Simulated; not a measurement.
# Timings for C2H10OSSi3: r²SCAN, CCSD(T) and more

C2H10OSSi3 (SMILES C=C[SiH2]S[SiH2]O[SiH3]) has 17 atoms, and is taken here as neutral and with spin multiplicity 1. A run at the CCSD(T)/def2-SVP level (164 basis functions) took 36 s, on 4 threads of an Arm Neoverse V2. Every run below took under a minute.

Neighbour distances include: Si–S 2.16 to 2.17 Å, Si–O 1.65 to 1.66 Å, Si–C 1.87 Å, C–C 1.34 Å. Single points, computed with an electronic-structure code. Each one ran with 4 threads of an Arm Neoverse V2.

| Method | Basis | Energy (hartree) | Correlation energy (hartree) | Wall time | Notes |
| --- | --- | --- | --- | --- | --- |
| MP2 | def2-TZVPP (401 functions) | −1422.10145 | −1.10567 | 14 s | 23 frozen orbitals |
| CCSD(T) | def2-SVP (164 functions) | −1421.34719 | −0.99060 | 36 s | 23 frozen orbitals |

No cost ratio is given, since the runs differ in settings.

Another geometry was used too. Neighbour distances include: Si–S 2.14 to 2.16 Å, Si–O 1.61 to 1.62 Å, Si–C 1.88 Å, C–C 1.32 Å. Single point, run with an electronic-structure code. Settings: def2-SVP (164 functions); no search from other starts. r²SCAN-D4 took 2.4 s on 4 threads of an Arm Neoverse V2. Result: energy −1423.51391 hartree.

The CCSD(T)/def2-SVP run was launched with `dft run input.yaml --threads 4 --pin off --max-ram 7830MiB --events-out events.jsonl --progress --plain --runs-dir runs`.

Each time is the wall time of a single run on a shared host, where other jobs can slow it. The times of the program are those of a development build of December 2026. Unless noted, its times include a search for a lower state from other starts. The results hold for the settings shown, and need not be converged.
